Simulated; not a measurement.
# The cost of calculations on C4H3N

C4H3N (SMILES C#CN1C=C1) has 8 atoms, and is taken here as neutral and with spin multiplicity 1. A run at the CCSD(T)/def2-TZVPP level (197 basis functions) took 77 s, on 2 threads of an Intel Xeon Platinum 8259CL (Cascade Lake). Every run below took under five minutes.

Neighbour distances: C–N 1.36 to 1.51 Å, C–C 1.20 to 1.27 Å, C–H 1.06 to 1.07 Å. Single points, computed with an electronic-structure code. Settings: def2-TZVPP (197 functions). Each run used 2 threads of an Intel Xeon Platinum 8259CL (Cascade Lake).

| Method | Energy (hartree) | Correlation energy (hartree) | HOMO–LUMO gap (eV) | Wall time | Notes |
| --- | --- | --- | --- | --- | --- |
| PBE-D4 | −208.58445 | – | – | 3.2 s |  |
| r²SCAN-D4 | −208.71242 | – | – | 4.5 s |  |
| B3LYP-D4 | −208.84909 | – | – | 4.4 s |  |
| PBE0-D4 | −208.58737 | – | 5.85 | 3.9 s |  |
| ωB97M-V | −208.76239 | – | – | 11 s |  |
| CCSD(T) | −208.38795 | −0.86853 | – | 77 s | 5 frozen orbitals |

With matching settings and hardware, r²SCAN-D4 took about 1.4 times as long as PBE-D4, ωB97M-V about 3.4 times and CCSD(T) about 24 times.

The CCSD(T) run was launched with `dft run in.yaml --threads 2 --pin off --events-out ev --progress --plain --max-ram 4352MiB`.

Times are wall-clock times, each measured once on a host shared with other jobs, which makes it rough. The times of the program are those of a development build of December 2026. Unless noted, its times include a search for a lower state from other starts. Results belong to these settings; their convergence is not shown here.
